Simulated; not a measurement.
# BH4SCl: results and run times by method

BH4SCl has 7 atoms, and is taken here as neutral and with spin multiplicity 1. A geometry optimisation at the PBE0-D4/def2-SVP level (70 basis functions) took 33 s, on 1 thread of an Intel Xeon Platinum 8488C (Sapphire Rapids).

Neighbour distances at the start: B–Cl 1.74 Å, S–H 1.35 to 1.38 Å, B–H 1.20 Å. No bond of normal length joins BH2Cl and H2S, which come within 1.87 Å. Geometry optimisation, computed with an electronic-structure code. Settings: def2-SVP (70 functions). PBE0-D4 took 33 s on 1 thread of an Intel Xeon Platinum 8488C (Sapphire Rapids). Result: energy −885.04971 hartree, dipole 4.89 D.

Neighbour distances at the start: B–Cl 1.83 Å, S–H 1.36 to 1.39 Å, B–H 1.20 Å. No bond of normal length joins BH2Cl and H2S, which come within 2.58 Å. Geometry optimisation, run with an electronic-structure code. Settings: 6-31G* (61 functions). PBE-D4 took 12 s on 1 thread of an Intel Xeon 6975P-C (Granite Rapids). Result: energy −885.21201 hartree, dipole 4.49 D.

The PBE0-D4/def2-SVP run was launched with `dft run input.yaml --threads 1 --pin off --max-ram 2048MiB --backend cpu --events-out ev --progress --plain --runs-dir out`.

Each time is the wall time of a single run on a shared host, where other jobs can slow it. The times of the program are those of a development build of December 2026. Unless noted, its times include a search for a lower state from other starts. Results belong to these settings; their convergence is not shown here.
